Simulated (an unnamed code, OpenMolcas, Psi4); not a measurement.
# GeNH4O: results and run times by method

GeNH4O (SMILES [NH][GeH2][OH]) has 7 atoms, and is taken here as neutral and with spin multiplicity 2. A run at the CCSD(T)/def2-TZVPP level (166 basis functions) finished in 1.8 min in the unnamed code, on 4 threads of an Arm Neoverse V1.

Neighbour distances include: Ge–O 1.77 Å, Ge–N 1.86 Å, Ge–H 1.54 Å, O–H 0.96 Å. Single points, computed with the unnamed code. Settings: unrestricted. Hardware for each run: 4 threads of an Arm Neoverse V1.

| Method | Basis | Energy (hartree) | Correlation energy (hartree) | Dipole (D) | Wall time | Notes |
| --- | --- | --- | --- | --- | --- | --- |
| LDA | def2-TZVPP (166 functions) | −2205.21827 | – | – | 1.2 s |  |
| BLYP-D4 | def2-TZVPP (166 functions) | −2209.43249 | – | – | 1.9 s |  |
| B97M-V | def2-TZVPP (166 functions) | −2208.98000 | – | – | 7.5 s |  |
| r²SCAN-D4 | def2-TZVPP (166 functions) | −2209.32679 | – | 1.76 | 5.5 s | also forces |
| HSE06-D4 | def2-TZVPP (166 functions) | −2208.98829 | – | – | 3.1 s |  |
| LC-ωPBE | def2-TZVPP (166 functions) | −2209.05041 | – | – | 3.5 s |  |
| PBE0-D4 | def2-TZVPP (166 functions) | −2208.99430 | – | – | 2.8 s |  |
| B2PLYP | def2-TZVPP (166 functions) | −2208.93890 | – | – | 4.4 s | 11 frozen orbitals |
| MP2 | def2-QZVPP (323 functions) | −2208.06898 | −0.96841 | – | 18 s | 11 frozen orbitals |
| RPA@PBE | def2-TZVPP (166 functions) | −2208.07506 | −1.08173 | – | 4.3 s | 11 frozen orbitals |
| CCSD(T) | def2-TZVPP (166 functions) | −2207.77030 | −0.71856 | – | 1.8 min | 11 frozen orbitals |

No ratio to LDA/def2-TZVPP is drawn for the higher levels, because of different settings or searches for a lower state.

Neighbour distances include: Ge–O 1.77 Å, Ge–N 1.86 Å, Ge–H 1.54 Å, O–H 0.96 Å. Single points, computed with Psi4 1.11. Settings: def2-SVPD (113 functions); unrestricted.

| Method | Energy (hartree) | Correlation energy (hartree) | Dipole (D) | Notes |
| --- | --- | --- | --- | --- |
| PBE | −2208.52130 | – | 1.83 | also forces |
| r²SCAN | −2208.91407 | – | 1.89 | also forces |
| HF | −2206.63149 | – | 2.15 |  |
| PBE0 | −2208.57975 | – | 1.95 | also forces |
| B2PLYP | −2208.49496 | – | – | 11 frozen orbitals; density fitting for correlation |
| MP2 | −2207.21227 | −0.58078 | – | 11 frozen orbitals |
| MP3 | −2207.22016 | −0.58866 | – | 11 frozen orbitals |

The geometry is the same as just above. Single points, computed with OpenMolcas 26.06. Settings: def2-SVPD (113 functions); unrestricted. Each run used 1 thread of an Intel Xeon 6975P-C (Granite Rapids).

| Method | Energy (hartree) | Dipole (D) | Notes |
| --- | --- | --- | --- |
| PBE | −2208.52130 | 1.83 | also forces |
| r²SCAN | −2208.91414 | 1.89 |  |
| HF | −2206.63149 | 2.15 | also forces |
| PBE0 | −2208.57975 | 1.95 | also forces |

On like hardware and at like settings, PBE0 took about as long as PBE. No ratio to PBE is drawn for r²SCAN, since the runs differ in settings.

The CCSD(T)/def2-TZVPP run was launched with `dft run in.yaml --threads 4 --pin off --events-out ev --progress --plain --max-ram 10444MiB`.

Times are wall-clock times, each measured once on a shared host, where other jobs can slow it. The times of the unnamed code are those of a development build of December 2026. Unless noted, its times include a search for a lower state from other starts. Results belong to these settings; their convergence is not shown here.
